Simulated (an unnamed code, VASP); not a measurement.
# How long does r²SCAN take for InSi27C26?

The system is a supercell of composition InSi27C26 with a charge of −1 per cell. A run at the r²SCAN level (54 atoms, 3×3×3 k mesh) took 51 s in the unnamed code, on 1 thread of an AMD EPYC 9R45 (Zen 5).

Starting cell: 54 atoms, edges of 9.245 Å, angles of 60°, 10.35 Å³ per atom. Relaxation of the atoms, computed with VASP 6.6.1. Settings: plane waves to 520 eV with PAW (C, In_d, Si); a 3×3×3 k mesh; no spin polarisation; PBE. Result: no gap.

Another structure of this composition: 54 atoms, edges of 9.236 Å, angles of 60°, 10.32 Å³ per atom. Single point with forces, stress, populations, fields on a grid and field gradients, computed with the unnamed code. Settings: plane waves to 500 eV with PAW; a 3×3×3 k mesh; no spin polarisation. r²SCAN took 51 s on 1 thread of an AMD EPYC 9R45 (Zen 5). Result: no gap, largest force 0.441 eV/Å.

The r²SCAN run was launched with `dft run input.yaml --threads 1 --pin off --max-ram 3072MiB --backend cpu --events-out ev --progress --plain --runs-dir out`.

Times are wall-clock times, each measured once on a host shared with other jobs, which makes it rough. The times of the unnamed code are those of a development build of December 2026. Results belong to these settings; their convergence is not shown here.
